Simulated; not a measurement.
Timings for Si16H4O4: PBEsol and HSE06

The system is a slab of composition Si16H4O4. A run at the HSE06 level (24 atoms, 4×3×1 k mesh) took 5.1 min, on 7 threads of an Arm Neoverse V2. Every run below took under ten minutes.

Starting cell: 24 atoms, edges of 3.842, 5.433 and 28.945 Å, angles of 90°. Relaxation of the atoms, run with an electronic-structure code. Further output: populations. Settings: plane waves to 420 eV with PAW; a 6×4×1 k mesh; no spin polarisation. PBEsol took 7.7 min on 7 threads of an Arm Neoverse V2. Result: gap 0.73 eV.

Cell: 24 atoms, edges of 3.842, 5.433 and 28.945 Å, angles of 90°. Its atoms' positions may differ from those above. Single point with forces, populations and analysis of states, run with an electronic-structure code. Settings: plane waves to 420 eV with PAW; a 4×3×1 k mesh; no spin polarisation. HSE06 took 5.1 min on 7 threads of an Arm Neoverse V2. Result: gap 1.46 eV, largest force 0.796 eV/Å.

The forces show that the atoms are well away from equilibrium.

The HSE06 run was launched with:
    dft run in.yaml --threads 7 --pin off --max-ram 13300MiB --runs-dir r --events-out ev --progress --plain

Each time is the wall time of a single run on a shared host, where other jobs can slow it. The program was a development build of December 2026, and later builds may differ in speed. Gaps lie between the cell's highest filled and lowest empty level on the k mesh. Results belong to these settings; their convergence is not shown here.
